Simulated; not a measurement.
# Timings for La: PBE, HSE06 and more

The system is a periodic cell of composition La. A run at the HSE06 level (1 atom, 1×1×1 k mesh) took 50 s, on 4 threads of an Arm Neoverse V1. Every run below took under five minutes.

Cell: 1 atom, edges of 14.000, 14.400 and 14.800 Å, angles of 90°. Single points, run with an electronic-structure code. Settings: plane waves to 420 eV with PAW (another set); a 1×1×1 k mesh; spin-polarised; symmetry off. Each one ran with 4 threads of an Arm Neoverse V1.

| Method | Gap (eV) | Net moment (μB) | Wall time | Notes |
| --- | --- | --- | --- | --- |
| LDA | 0.03 | 1.00 | 2.2 min |  |
| PBE | 0.12 | 1.00 | 48 s |  |
| HSE06 | 1.64 | 1.00 | 50 s |  |
| PBE0 | 2.37 | 1.00 | 58 s | also fields on a grid |

No ratio to PBE is drawn for HSE06 or PBE0, because of different settings or searches for a lower state. From PBE to HSE06 the gap goes from 0.12 to 1.64 eV.

The HSE06 run was launched with `dft run input.yaml --threads 4 --pin off --max-ram 10240MiB --backend cpu --events-out ev --progress --plain --runs-dir out`.

Each time is the wall time of a single run on a host shared with other jobs, which makes it rough. The times of the program are those of a development build of December 2026. With spin, its times can include a search for a lower state. Gaps lie between the cell's highest filled and lowest empty level on the k mesh. The results hold for the settings shown, and need not be converged.
